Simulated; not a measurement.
# Cu8In7GaSe16 at 2 levels of theory: results, times and hardware

The system is a periodic cell of composition Cu8In7GaSe16. A run at the r²SCAN level (32 atoms, 6×6×4 k mesh) needed 5.8 min, on 8 threads of an Intel Xeon at 2.7 GHz. Every run below took under ten minutes.

Cell: 32 atoms, space group P-4, edges of 8.112, 8.112 and 11.544 Å, angles of 90°, 23.74 Å³ per atom. Single points with forces, stress and bands on a path, run with an electronic-structure code. Settings: a 6×6×4 k mesh; no spin polarisation.
- PBEsol (plane waves to 420 eV with PAW; also fields on a grid): 9.5 min on 8 threads of an Arm Neoverse N1; no gap, pressure 0.0 GPa, largest force 0.002 eV/Å
- r²SCAN (plane waves to 500 eV with PAW): 5.8 min on 8 threads of an Intel Xeon at 2.7 GHz; gap 0.11 eV, pressure 1.2 GPa, largest force 0.206 eV/Å

No ratio is drawn from the two times, since the runs differ in hardware and settings.

The r²SCAN run was launched with `dft run input.yaml --threads 8 --pin off --max-ram 22528MiB --backend cpu --events-out ev --progress --plain --runs-dir out`.

Each time is the wall time of a single run on a shared host, where other jobs can slow it. The times of the program are those of a development build of December 2026. Gaps are read on the k mesh, which can miss the band edges. The results hold for the settings shown, and need not be converged.
